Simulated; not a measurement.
# C5H5Cl2FO at 2 levels of theory: results, times and hardware

C5H5Cl2FO (SMILES CCC(Cl)(Cl)C(F)=C=O) has 14 atoms, and is taken here as neutral and with spin multiplicity 1. A run at the r²SCAN-D4/def2-SVP level (159 basis functions) took 2.8 s, on 4 threads of an Arm Neoverse V1. Every run below took under ten seconds.

Neighbour distances include: C–Cl 1.79 to 1.81 Å, C–F 1.36 Å, C–O 1.16 Å, C–C 1.31 to 1.52 Å. Single points, run with an electronic-structure code. Each run used 4 threads of an Arm Neoverse V1.
- r²SCAN-D4 (def2-SVP, 159 functions; no search from other starts): 2.8 s; energy −1288.13833 hartree
- HF (STO-3G, 58 functions): 0.32 s; energy −1270.89933 hartree

No cost ratio is given, since the runs differ in settings.

The r²SCAN-D4/def2-SVP run was launched with `dft run input.yaml --threads 4 --pin off --max-ram 7830MiB --events-out events.jsonl --progress --plain --runs-dir runs`.

Times are wall-clock times, each measured once on a shared host, where other jobs can slow it. The times of the program are those of a development build of December 2026. Unless noted, its times include a search for a lower state from other starts. Results belong to these settings; their convergence is not shown here.
